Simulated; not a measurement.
# C4H3BrClF: results and run times by method

C4H3BrClF (SMILES C#CC(F)(Br)CCl) has 10 atoms, and is taken here as neutral and with spin multiplicity 1. A run at the r²SCAN-D4/def2-SVP level (135 basis functions) finished in 1.9 s, on 4 threads of an Arm Neoverse V1. Every run below took under ten seconds.

Neighbour distances include: C–Br 2.01 Å, C–Cl 1.79 Å, C–F 1.36 Å, C–C 1.20 to 1.52 Å. Single points, run with an electronic-structure code. Each run used 4 threads of an Arm Neoverse V1.
- r²SCAN-D4 (def2-SVP, 135 functions; no search from other starts): 1.9 s; energy −3287.52439 hartree
- HF (STO-3G, 55 functions): 0.22 s; energy −3248.55198 hartree

No ratio is drawn from the two times, since the runs differ in settings.

The r²SCAN-D4/def2-SVP run was launched with `dft run input.yaml --threads 4 --pin off --max-ram 7830MiB --events-out events.jsonl --progress --plain --runs-dir runs`.

Times are wall-clock times, each measured once on a shared host, where other jobs can slow it. The times of the program are those of a development build of December 2026. Unless noted, its times include a search for a lower state from other starts. The results hold for the settings shown, and need not be converged.
